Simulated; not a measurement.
# C3H6Be: results and run times by method

C3H6Be (SMILES [BeH][CH]=CC) has 10 atoms, and is taken here as neutral and with spin multiplicity 3, which need not be its ground state. A run at the PBE0/def2-TZVPD level (187 basis functions) took 26 s, on 1 thread of an Intel Xeon at 2.5 GHz (Skylake/Cascade Lake). Every run below took under a minute.

Neighbour distances: C–C 1.35 to 1.50 Å, Be–C 1.66 Å, C–H 1.09 to 1.10 Å, Be–H 1.33 Å. Single point, computed with an electronic-structure code. Settings: def2-TZVPD (187 functions); unrestricted. PBE0 took 26 s on 1 thread of an Intel Xeon at 2.5 GHz (Skylake/Cascade Lake). Result: energy −132.36107 hartree.

Another geometry was used too. Neighbour distances: C–C 1.34 to 1.50 Å, Be–C 1.70 Å, C–H 1.09 Å, Be–H 1.28 Å. Single point, computed with an electronic-structure code. Settings: def2-SVP (81 functions); unrestricted; no search from other starts. r²SCAN-D4 took 6.3 s on 1 thread of an Intel Xeon at 2.5 GHz (Skylake/Cascade Lake). Result: energy −132.30132 hartree.

The PBE0/def2-TZVPD run was launched with `dft run input.yaml --threads 1 --pin off --max-ram 2610MiB --events-out events.jsonl --progress --plain --runs-dir runs`.

Times are wall-clock times, each measured once on a shared host, where other jobs can slow it. The program was a development build of December 2026, and later builds may differ in speed. Unless noted, its times include a search for a lower state from other starts. Results belong to these settings; their convergence is not shown here.
